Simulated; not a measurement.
# How long does r²SCAN take for Si2Cl3F?

Si2Cl3F has 6 atoms, and is taken here as neutral and with spin multiplicity 1. A run at the r²SCAN-D4/def2-SVP level (104 basis functions) finished in 2.5 s, on 2 threads of an AMD EPYC 7R43 (Zen 3). Every run below took under ten seconds.

Neighbour distances: Si–Cl 2.04 to 2.07 Å, Si–F 1.63 Å. No bond of normal length joins SiCl2 and SiClF, which come within 3.24 Å. Single points, computed with an electronic-structure code. Hardware for each run: 2 threads of an AMD EPYC 7R43 (Zen 3).

| Method | Basis | Energy (hartree) | HOMO–LUMO gap (eV) | Wall time | Notes |
| --- | --- | --- | --- | --- | --- |
| r²SCAN-D4 | def2-SVP (104 functions) | −2058.68682 | 3.12 | 2.5 s | no search from other starts |
| HF | STO-3G (50 functions) | −2033.11544 | – | 0.51 s |  |

No ratio is drawn from the two times, since the runs differ in settings.

The r²SCAN-D4/def2-SVP run was launched with `dft run input.yaml --threads 2 --pin off --max-ram 4350MiB --events-out events.jsonl --progress --plain --runs-dir runs`.

Each time is the wall time of a single run on a shared host, where other jobs can slow it. The times of the program are those of a development build of December 2026. Unless noted, its times include a search for a lower state from other starts. Results belong to these settings; their convergence is not shown here.
